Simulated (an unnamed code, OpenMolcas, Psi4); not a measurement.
# CH4OSi at 14 levels of theory: results, times and hardware

CH4OSi has 7 atoms, and is taken here with a charge of −1 and with spin multiplicity 2. A run at the CCSD(T)/aug-cc-pVDZ level (109 basis functions) took 2.3 min in the unnamed code, on 1 thread of an Arm Neoverse V2.

Neighbour distances: Si–O 1.64 Å, C–O 1.41 Å, Si–H 1.55 Å, C–H 1.09 to 1.10 Å. Single points, run with the unnamed code. Settings: aug-cc-pVDZ (109 functions); unrestricted. Each run used 1 thread of an Arm Neoverse V2.

| Method | Energy (hartree) | Correlation energy (hartree) | Wall time | Notes |
| --- | --- | --- | --- | --- |
| BLYP | −405.17932 | – | 29 s |  |
| PBE | −404.93375 | – | 21 s |  |
| r²SCAN | −405.12815 | – | 41 s |  |
| HF | −403.96935 | – | 8.7 s |  |
| HSE06 | −404.95412 | – | 30 s |  |
| PBE0 | −404.96639 | – | 23 s |  |
| ωB97M-V | −405.14707 | – | 2.4 min |  |
| PBE-QIDH | −404.83218 | – | 20 s | 7 frozen orbitals |
| MP2 | −404.41735 | −0.44799 | 9.3 s | 7 frozen orbitals |
| RPA@PBE | −404.68705 | −0.75180 | 47 s | 7 frozen orbitals |
| CCSD(T) | −404.47104 | −0.50169 | 2.3 min | 7 frozen orbitals |

No ratio to PBE is drawn for the higher levels, because of different settings or searches for a lower state. The highest filled level lies above zero in at least one run, where the extra charge is then held only by the finite basis. MP2 gives 89 % of the correlation energy of CCSD(T).

The geometry is the same as above. Single points, run with Psi4 1.11. Settings: aug-cc-pVDZ (109 functions); unrestricted.

| Method | Energy (hartree) | Correlation energy (hartree) | Notes |
| --- | --- | --- | --- |
| PBE | −404.93375 | – | also forces |
| r²SCAN | −405.12813 | – | also forces |
| HF | −403.96935 | – | also forces |
| PBE0 | −404.96639 | – | also forces |
| DSD-PBEP86 | −404.70799 | – | 7 frozen orbitals; density fitting for correlation |
| MP2 | −404.41735 | −0.44799 | 7 frozen orbitals |
| MP3 | −404.44503 | −0.47568 | 7 frozen orbitals |
| CCSD | −404.45483 | −0.48548 | 7 frozen orbitals |

No ratio to PBE is drawn for the higher levels, since the runs differ in hardware and settings. The highest filled level lies above zero in at least one run, where the extra charge is then held only by the finite basis. MP2 gives 92 % of the correlation energy of CCSD.

The geometry is the same as above. Single points, computed with OpenMolcas 26.06. Settings: aug-cc-pVDZ (109 functions); unrestricted. Each run used 1 thread of an Arm Neoverse V1.

| Method | Energy (hartree) |
| --- | --- |
| PBE | −404.93375 |
| r²SCAN | −405.12816 |
| HF | −403.96935 |
| PBE0 | −404.96639 |

The highest filled level lies above zero in at least one run, where the extra charge is then held only by the finite basis.

The CCSD(T) run was launched with `dft run job.yaml --threads 1 --pin off --max-ram 3480MiB --events-out events.jsonl --progress --plain --runs-dir runs`.

Times are wall-clock times, each measured once on a shared host, where other jobs can slow it. The times of the unnamed code are those of a development build of December 2026. Unless noted, its times include a search for a lower state from other starts. The results hold for the settings shown, and need not be converged.
